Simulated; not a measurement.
GaSiH6Cl: results and run times by method

GaSiH6Cl has 9 atoms, and is taken here as neutral and with spin multiplicity 1. A geometry optimisation at the PBE0-D4/def2-SVP level (98 basis functions) finished in 27 s, on 2 threads of an Intel Xeon Platinum 8375C (Ice Lake).

Neighbour distances at the start include: Ga–Cl 2.17 Å, Ga–Si 2.35 Å, Ga–H 1.57 Å, Si–H 1.49 to 1.50 Å. No bond of normal length joins GaSiH4Cl and H2, which come within 2.54 Å. Geometry optimisation, run with an electronic-structure code. Settings: def2-SVP (98 functions). PBE0-D4 took 27 s on 2 threads of an Intel Xeon Platinum 8375C (Ice Lake). Result: energy −2677.15414 hartree, dipole 2.16 D.

Neighbour distances at the start include: Ga–Cl 2.19 Å, Ga–Si 2.35 Å, Ga–H 1.58 Å, Si–H 1.51 Å. No bond of normal length joins GaSiH4Cl and H2, which come within 2.22 Å. Geometry optimisation, computed with an electronic-structure code. Settings: def2-SVP (98 functions). PBE took 9.0 s on 2 threads of an Intel Xeon 6975P-C (Granite Rapids). Result: energy −2677.03060 hartree, dipole 1.95 D.

The PBE0-D4 run was launched with:
    dft run input.yaml --threads 2 --pin off --max-ram 3072MiB --backend cpu --events-out ev --progress --plain --runs-dir out

Each time is the wall time of a single run on a host shared with other jobs, which makes it rough. The program was a development build of December 2026, and later builds may differ in speed. Unless noted, its times include a search for a lower state from other starts. Results belong to these settings; their convergence is not shown here.
